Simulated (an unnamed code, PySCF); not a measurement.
# C5H7Cl: results and run times by method

C5H7Cl (SMILES C=C(C)C(=C)Cl) has 13 atoms, and is taken here as neutral and with spin multiplicity 1. A run at the CCSD(T)/def2-TZVPP level (295 basis functions) needed 12 min in the unnamed code, on 4 threads of an Arm Neoverse V2.

Neighbour distances: C–Cl 1.74 Å, C–C 1.33 to 1.50 Å, C–H 1.08 to 1.09 Å. Single points, run with the unnamed code. Hardware for each run: 4 threads of an Arm Neoverse V2.

| Method | Basis | Energy (hartree) | Correlation energy (hartree) | HOMO–LUMO gap (eV) | Dipole (D) | Wall time | Notes |
| --- | --- | --- | --- | --- | --- | --- | --- |
| BLYP-D4 | def2-TZVPP (295 functions) | −654.92011 | – | 3.87 | – | 2.5 s |  |
| revPBE-D4 | def2-TZVPP (295 functions) | −654.88991 | – | 3.91 | – | 2.4 s |  |
| B97M-V | def2-TZVPP (295 functions) | −654.88547 | – | 4.30 | – | 10 s |  |
| r²SCAN-D4 | def2-TZVPP (295 functions) | −654.84619 | – | 4.22 | 1.80 | 5.5 s | also forces |
| HSE06-D4 | def2-TZVPP (295 functions) | −654.59042 | – | 5.06 | – | 3.9 s |  |
| LC-ωPBE | def2-TZVPP (295 functions) | −654.72768 | – | 10.59 | – | 2.8 s |  |
| PBE0-D4 | def2-TZVPP (295 functions) | −654.61050 | – | 5.83 | – | 3.4 s |  |
| B2PLYP | def2-TZVPP (295 functions) | −654.68248 | – | – | – | 7.0 s | 10 frozen orbitals |
| MP2 | def2-QZVPP (565 functions) | −654.06298 | −1.08267 | – | – | 31 s | 10 frozen orbitals |
| RPA@PBE | def2-TZVPP (295 functions) | −654.55853 | −1.65984 | – | – | 6.0 s | 10 frozen orbitals |
| CCSD(T) | def2-TZVPP (295 functions) | −654.07227 | −1.11322 | – | – | 12 min | 10 frozen orbitals |

At the same numerical settings on the same kind of machine, B2PLYP/def2-TZVPP took about 2.8 times as long as BLYP-D4/def2-TZVPP, RPA@PBE/def2-TZVPP about 2.4 times and CCSD(T)/def2-TZVPP about 280 times. No ratio to BLYP-D4/def2-TZVPP is drawn for r²SCAN-D4/def2-TZVPP or MP2/def2-QZVPP, since the runs differ in settings.

Another geometry was used too. Neighbour distances: C–Cl 1.74 Å, C–C 1.33 to 1.50 Å, C–H 1.07 to 1.09 Å. NMR calculations, computed with PySCF 2.14.0 (with in-house routines). Settings: density fitting. Each run used 1 thread of an AMD EPYC 9R45 (Zen 5).

| Method | Basis | Mean C shielding (ppm) | Mean H shielding (ppm) | HOMO–LUMO gap (eV) | Notes |
| --- | --- | --- | --- | --- | --- |
| OPBE | aug-pcSseg-1 (226 functions) | 79.1 | 27.45 | 3.93 |  |
| PBE0 | pcSseg-1 (144 functions) | 73.5 | 27.59 | 5.89 | also field gradients and fields on a grid |

The CCSD(T)/def2-TZVPP run was launched with `dft run in.yaml --threads 4 --pin off --events-out ev --progress --plain --max-ram 10444MiB`.

Times are wall-clock times, each measured once on a host shared with other jobs, which makes it rough. The unnamed code was a development build of December 2026, and later builds may differ in speed. Unless noted, its times include a search for a lower state from other starts. Results belong to these settings; their convergence is not shown here.
